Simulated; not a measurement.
Ta8CuO20 at 3 levels of theory: results, times and hardware

The system is a supercell of composition Ta8CuO20 with a charge of +1 per cell. A run at the HSE06 level (29 atoms, 1×1×1 shifted k mesh) finished in 15 s, on one NVIDIA H100 GPU and 2 threads of an AMD EPYC 7R13 (Zen 3).

Cell: 29 atoms, edges of 12.505, 6.727 and 13.272 Å, angles of 68.6°, 30.1° and 81.3°, 16.82 Å³ per atom. Single points with forces, run with an electronic-structure code. Settings: no spin polarisation. Hardware for each run: one NVIDIA H100 GPU and 2 threads of an AMD EPYC 7R13 (Zen 3).

Method  Basis                         k mesh         Gap (eV)  Largest force (eV/Å)  Wall time
PBEsol  PAW (an earlier set), 420 eV  2×2×2 shifted  2.61      0.058                 7.2 s
r²SCAN  PAW (an earlier set), 500 eV  1×1×1 shifted  3.08      0.179                 4.0 s
HSE06   PAW (an earlier set), 420 eV  1×1×1 shifted  4.19      0.331                 15 s

No ratio to PBEsol is drawn for r²SCAN or HSE06, since the runs differ in settings.

Each time is the wall time of a single run on a shared host, where other jobs can slow it. Other jobs may have used the GPU too. The program was a development build of December 2026, and later builds may differ in speed. Gaps lie between the cell's highest filled and lowest empty level on the k mesh. The 1×1×1 mesh is coarse, and a denser one would cost more. The results hold for the settings shown, and need not be converged.
